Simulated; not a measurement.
RbGeCl3: results and run times by method

The system is a crystal of composition RbGeCl3. A run at the HSE06 level (5 atoms, 2×2×2 k mesh) finished in 6.5 s, on 4 threads of an Arm Neoverse V1.

Cell: 5 atoms, space group Pm-3m, edges of 5.241 Å, angles of 90°, 28.79 Å³ per atom. Single points with forces and stress, run with an electronic-structure code. Settings: no spin polarisation.

Method  Basis        k mesh  Gap (eV)  Pressure (GPa)  Wall time  Hardware                    Notes
PBE     PAW, 420 eV  6×6×6   0.80      0.9             2.5 s      2 threads, Arm Neoverse V2  also bands on a path
r²SCAN  PAW, 500 eV  4×4×4   0.91      0.0             2.3 s      4 threads, Arm Neoverse V1
HSE06   PAW, 420 eV  2×2×2   1.48      2.5             6.5 s      4 threads, Arm Neoverse V1

No ratio to PBE is drawn for r²SCAN or HSE06, since the runs differ in hardware and settings.

The HSE06 run was launched with:
    dft run input.yaml --threads 4 --pin off --max-ram 4608MiB --backend cpu --events-out ev --progress --plain --runs-dir out

Each time is the wall time of a single run on a shared host, where other jobs can slow it. The program was a development build of December 2026, and later builds may differ in speed. Gaps are read on the k mesh, which can miss the band edges. Results belong to these settings; their convergence is not shown here.
